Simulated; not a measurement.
# How long does PBE0 take for GeH3F2?

GeH3F2 has 6 atoms, and is taken here as neutral and with spin multiplicity 2. A geometry optimisation at the PBE0/def2-SVP level (75 basis functions) finished in 24 s, on 2 threads of an Intel Xeon Platinum 8488C (Sapphire Rapids). Every run below took under a minute.

Neighbour distances at the start: Ge–F 1.71 Å, Ge–H 1.54 Å. No bond of normal length joins GeH3F and F, which come within 2.33 Å. Geometry optimisation, run with an electronic-structure code. Settings: def2-SVP (75 functions); unrestricted. PBE0 took 24 s on 2 threads of an Intel Xeon Platinum 8488C (Sapphire Rapids). Result: energy −2277.51946 hartree, dipole 2.60 D.

Neighbour distances at the start: Ge–F 1.71 Å, Ge–H 1.54 Å. No bond of normal length joins GeH3F and F, which come within 2.32 Å. Geometry optimisation, run with an electronic-structure code. Settings: def2-SVP (75 functions); unrestricted. LDA took 37 s on 2 threads of an Arm Neoverse V1. Result: energy −2273.56204 hartree, dipole 2.57 D.

The PBE0 run was launched with `dft run input.yaml --threads 2 --pin off --max-ram 3072MiB --backend cpu --events-out ev --progress --plain --runs-dir out`.

Times are wall-clock times, each measured once on a shared host, where other jobs can slow it. The times of the program are those of a development build of December 2026. Unless noted, its times include a search for a lower state from other starts. Results belong to these settings; their convergence is not shown here.
